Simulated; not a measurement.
C4H7BF2 at 2 levels of theory: results, times and hardware

C4H7BF2 (SMILES C=CCCB(F)F) has 14 atoms, and is taken here as neutral and with spin multiplicity 1. A run at the r²SCAN-D4/def2-SVP level (133 basis functions) took 1.4 s, on 4 threads of an Arm Neoverse V1. Every run below took under ten seconds.

Neighbour distances: B–F 1.32 Å, C–C 1.32 to 1.54 Å, B–C 1.58 Å, C–H 1.08 to 1.09 Å. Single points, computed with an electronic-structure code. Each run used 4 threads of an Arm Neoverse V1.

Method     Basis                     Energy (hartree)  Wall time  Notes
r²SCAN-D4  def2-SVP (133 functions)  −380.79562        1.4 s      no search from other starts
HF         STO-3G (42 functions)     −374.24125        0.16 s

No ratio is drawn from the two times, since the runs differ in settings.

The r²SCAN-D4/def2-SVP run was launched with:
    dft run input.yaml --threads 4 --pin off --max-ram 7830MiB --events-out events.jsonl --progress --plain --runs-dir runs

Times are wall-clock times, each measured once on a host shared with other jobs, which makes it rough. The program was a development build of December 2026, and later builds may differ in speed. Unless noted, its times include a search for a lower state from other starts. Results belong to these settings; their convergence is not shown here.
